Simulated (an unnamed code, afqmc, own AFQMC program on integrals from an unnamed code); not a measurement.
How long does CCSDT(Q) take for AlGeH?

AlGeH has 3 atoms, and is taken here with a charge of +1 and with spin multiplicity 2. A run at the CCSDT(Q)/cc-pVTZ level (91 basis functions) finished in 2.0 min in the unnamed code, on 1 thread of an Arm Neoverse V2.

Neighbour distances: Al–Ge 2.30 Å, Ge–H 1.69 Å. Single points, run with the unnamed code.

Method          Basis                       Energy (hartree)  Correlation energy (hartree)  Wall time  Hardware                                           Notes
PBE             cc-pVTZ (91 functions)      −2319.29149       –                             5.5 s      1 thread, Arm Neoverse V2                          unrestricted
r²SCAN          cc-pVTZ (91 functions)      −2319.69674       –                             23 s       1 thread, Arm Neoverse V2                          unrestricted
HF              cc-pVTZ (91 functions)      −2317.60125       –                             7.0 s      1 thread, Arm Neoverse V2                          unrestricted
B3LYP           cc-pVTZ (91 functions)      −2319.80716       –                             8.0 s      1 thread, Arm Neoverse V2                          unrestricted
PBE0            cc-pVTZ (91 functions)      −2319.36033       –                             6.5 s      1 thread, Arm Neoverse V2                          unrestricted
ωB97M-V         cc-pVTZ (91 functions)      −2319.60756       –                             34 s       1 thread, Arm Neoverse V2                          unrestricted
B2PLYP          cc-pVTZ (91 functions)      −2319.20860       –                             11 s       1 thread, Arm Neoverse V2                          19 frozen orbitals; unrestricted
MP2             cc-pVDZ (50 functions)      −2317.63644       −0.11615                      0.63 s     1 thread, Arm Neoverse V2                          14 frozen orbitals; unrestricted; no search from other starts
RPA@PBE         cc-pVTZ (91 functions)      −2317.85083       −0.28553                      11 s       1 thread, Arm Neoverse V2                          19 frozen orbitals; unrestricted
SC-NEVPT2(5,8)  STO-3G (28 functions)       −2291.16505       –                             4.7 s      1 thread, Arm Neoverse V2                          frozen core; restricted open-shell; also forces
CCSD(T)         cc-pVTZ (91 functions)      −2317.76414       −0.16289                      46 s       1 thread, Arm Neoverse V2                          19 frozen orbitals; unrestricted
CCSD(T)         def2-QZVPP (189 functions)  −2317.77598       −0.16941                      51 s       1 × NVIDIA H100 + 1 thread, AMD EPYC 7R13 (Zen 3)  19 frozen orbitals; unrestricted
CCSDT           6-31G (44 functions)        −2317.27177       −0.10747                      12 s       1 thread, Intel Xeon at 2.6 GHz                    19 frozen orbitals; restricted open-shell
CCSDT(Q)        cc-pVTZ (91 functions)      −2317.76696       −0.17633                      2.0 min    1 thread, Arm Neoverse V2                          19 frozen orbitals; restricted open-shell

No ratio to PBE/cc-pVTZ is drawn for the higher levels, because of different hardware or settings or searches for a lower state. ⟨S²⟩ of the unrestricted determinant reaches 1.23, against 0.75 for a pure spin state. The T1 diagnostic reaches 0.091, so coupled cluster is less dependable here than usual.

The geometry is the same as above. Single point, run with afqmc (an in-house AFQMC program). Settings: cc-pVTZ (91 functions); restricted open-shell; 7 correlated electrons; integrals made beforehand. AFQMC/CISD (phaseless, with the CISD trial state; statistical error 0.16 millihartree) result: energy −2317.76542 hartree.

The CCSDT(Q)/cc-pVTZ run was launched with:
    dft run in.yaml --threads 1 --pin off --events-out ev --progress --plain --max-ram 2393MiB

Each time is the wall time of a single run on a shared host, where other jobs can slow it. Other jobs may have used the GPU too. The unnamed code was a development build of December 2026, and later builds may differ in speed. Unless noted, its times include a search for a lower state from other starts. The results hold for the settings shown, and need not be converged.
